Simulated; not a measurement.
# The cost of calculations on C8H5O5W

C8H5O5W has 19 atoms, and is taken here as neutral and with spin multiplicity 2. A run at the PBE0-D4/def2-SVP level (239 basis functions) finished in 33 s, on 4 threads of an Arm Neoverse V1. Every run below took under five minutes.

Neighbour distances: W–C 2.01 to 2.43 Å, C–O 1.17 to 1.18 Å, C–C 1.36 to 1.47 Å, C–H 1.10 to 1.11 Å. Single points, computed with an electronic-structure code. Settings: def2-SVP (239 functions); unrestricted; no search from other starts; core potential. Hardware for each run: 4 threads of an Arm Neoverse V1.
- PBE-D4 (started from an earlier run): 19 s; energy −749.92771 hartree
- r²SCAN-D4 (started from an earlier run): 67 s; energy −750.28311 hartree
- PBE0-D4: 33 s; energy −749.82714 hartree

No ratio to PBE-D4 is drawn for r²SCAN-D4 or PBE0-D4, because of different settings or a start from an earlier run.

The PBE0-D4 run was launched with `dft run in.yaml --threads 4 --pin off --events-out ev --progress --plain --max-ram 6963MiB`.

Times are wall-clock times, each measured once on a shared host, where other jobs can slow it. The times of the program are those of a development build of December 2026. The results hold for the settings shown, and need not be converged.
